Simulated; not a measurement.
# Timings for CH2LiO: PBE, CCSD(T) and more

CH2LiO has 5 atoms, and is taken here as neutral and with spin multiplicity 2. A run at the CCSD(T)/def2-TZVPP level (109 basis functions) needed 14 s, on 2 threads of an Arm Neoverse V2.

Neighbour distances: C–O 1.17 Å, Li–O 1.96 Å, C–H 1.12 Å, Li–H 1.61 Å. Single points, run with an electronic-structure code. Settings: def2-TZVPP (109 functions); unrestricted. Hardware for each run: 2 threads of an Arm Neoverse V2.
- PBE-D4: 4.2 s; energy −121.84212 hartree
- r²SCAN-D4: 7.0 s; energy −121.92616 hartree
- B3LYP-D4: 3.2 s; energy −122.01211 hartree
- PBE0-D4: 2.1 s; energy −121.84210 hartree
- ωB97M-V: 4.8 s; energy −121.94365 hartree
- CCSD(T) (2 frozen orbitals): 14 s; energy −121.76153 hartree, correlation energy −0.45617 hartree

No ratio to PBE-D4 is drawn for the higher levels, because of different settings or searches for a lower state.

The CCSD(T) run was launched with `dft run in.yaml --threads 2 --pin off --events-out ev --progress --plain --max-ram 4352MiB`.

Times are wall-clock times, each measured once on a host shared with other jobs, which makes it rough. The program was a development build of December 2026, and later builds may differ in speed. Unless noted, its times include a search for a lower state from other starts. Results belong to these settings; their convergence is not shown here.
